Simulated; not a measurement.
Timings for In4Sb3As: PBE, HSE06 and more

The system is a crystal of composition In4Sb3As. A run at the HSE06 level (8 atoms, 4×4×2 k mesh) took 3.3 min, on 4 threads of an Arm Neoverse V2. Every run below took under five minutes.

Cell: 8 atoms, space group P-4m2, edges of 4.564, 4.564 and 12.871 Å, angles of 90°, 33.51 Å³ per atom. Single points with forces, stress and bands on a path, computed with an electronic-structure code. Settings: no spin polarisation. Each run used 4 threads of an Arm Neoverse V2.

Method  Basis        k mesh  Gap (eV)  Pressure (GPa)  Largest force (eV/Å)  Wall time
PBE     PAW, 420 eV  6×6×2   none      1.5             0.007                 24 s
r²SCAN  PAW, 500 eV  6×6×2   none      0.0             0.000                 18 s
HSE06   PAW, 420 eV  4×4×2   0.16      −0.2            0.047                 3.3 min

No ratio to PBE is drawn for r²SCAN or HSE06, since the runs differ in settings.

Starting cell: 8 atoms, space group P-4m2, edges of 4.621, 4.621 and 13.017 Å, angles of 90°, 34.75 Å³ per atom. Relaxation of cell and atoms, run with an electronic-structure code. Settings: plane waves to 500 eV with PAW; a 6×6×2 k mesh; no spin polarisation. r²SCAN took 77 s on 4 threads of an Arm Neoverse V2. Result: relaxed volume 33.51 Å³/atom, no gap.

The HSE06 run was launched with:
    dft run input.yaml --threads 4 --pin off --max-ram 6451MiB --backend cpu --events-out ev --progress --plain --runs-dir out

Times are wall-clock times, each measured once on a host shared with other jobs, which makes it rough. The program was a development build of December 2026, and later builds may differ in speed. Gaps are read on the k mesh, which can miss the band edges. Results belong to these settings; their convergence is not shown here.
